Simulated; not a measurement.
# How long does CCSD(T) take for C2H8HfO2?

C2H8HfO2 (SMILES [CH3][Hf]([CH3])([OH])[OH]) has 13 atoms, and is taken here as neutral and with spin multiplicity 1. A run at the CCSD(T)/def2-TZVPP level (292 basis functions) took 3.3 min, on 8 threads of an AMD EPYC 7B13 (Zen 3).

Neighbour distances: Hf–O 1.92 Å, Hf–C 2.23 Å, O–H 0.95 Å, C–H 1.10 Å. Single points, run with an electronic-structure code. Settings: core potential. Each run used 8 threads of an AMD EPYC 7B13 (Zen 3).

| Method | Basis | Energy (hartree) | Correlation energy (hartree) | HOMO–LUMO gap (eV) | Dipole (D) | Wall time | Notes |
| --- | --- | --- | --- | --- | --- | --- | --- |
| BLYP-D4 | def2-TZVPP (292 functions) | −279.66376 | – | 4.82 | – | 1.5 s |  |
| revPBE-D4 | def2-TZVPP (292 functions) | −279.73563 | – | 4.91 | – | 1.4 s |  |
| B97M-V | def2-TZVPP (292 functions) | −279.70504 | – | 5.49 | – | 4.8 s |  |
| r²SCAN-D4 | def2-TZVPP (292 functions) | −279.64253 | – | 5.42 | 2.35 | 2.7 s | also forces |
| HSE06-D4 | def2-TZVPP (292 functions) | −279.45535 | – | 6.34 | – | 2.1 s |  |
| LC-ωPBE | def2-TZVPP (292 functions) | −279.62782 | – | 11.59 | – | 1.8 s |  |
| PBE0-D4 | def2-TZVPP (292 functions) | −279.46924 | – | 7.11 | – | 1.9 s |  |
| PBE-QIDH | def2-TZVPP (292 functions) | −279.35402 | – | – | – | 3.6 s | 4 frozen orbitals |
| MP2 | def2-QZVPP (549 functions) | −279.14551 | −1.28721 | – | – | 12 s | 4 frozen orbitals |
| RPA@PBE | def2-TZVPP (292 functions) | −279.62273 | −1.84579 | – | – | 4.9 s | 4 frozen orbitals |
| CCSD(T) | def2-TZVPP (292 functions) | −279.09609 | −1.24985 | – | – | 3.3 min | 4 frozen orbitals |

At the same numerical settings on the same kind of machine, PBE-QIDH/def2-TZVPP took about 2.4 times as long as BLYP-D4/def2-TZVPP, RPA@PBE/def2-TZVPP about 3.3 times and CCSD(T)/def2-TZVPP about 130 times. No ratio to BLYP-D4/def2-TZVPP is drawn for r²SCAN-D4/def2-TZVPP or MP2/def2-QZVPP, since the runs differ in settings.

The CCSD(T)/def2-TZVPP run was launched with `dft run in.yaml --threads 8 --pin off --events-out ev --progress --plain --max-ram 18278MiB`.

Each time is the wall time of a single run on a host shared with other jobs, which makes it rough. The program was a development build of December 2026, and later builds may differ in speed. Unless noted, its times include a search for a lower state from other starts. Results belong to these settings; their convergence is not shown here.
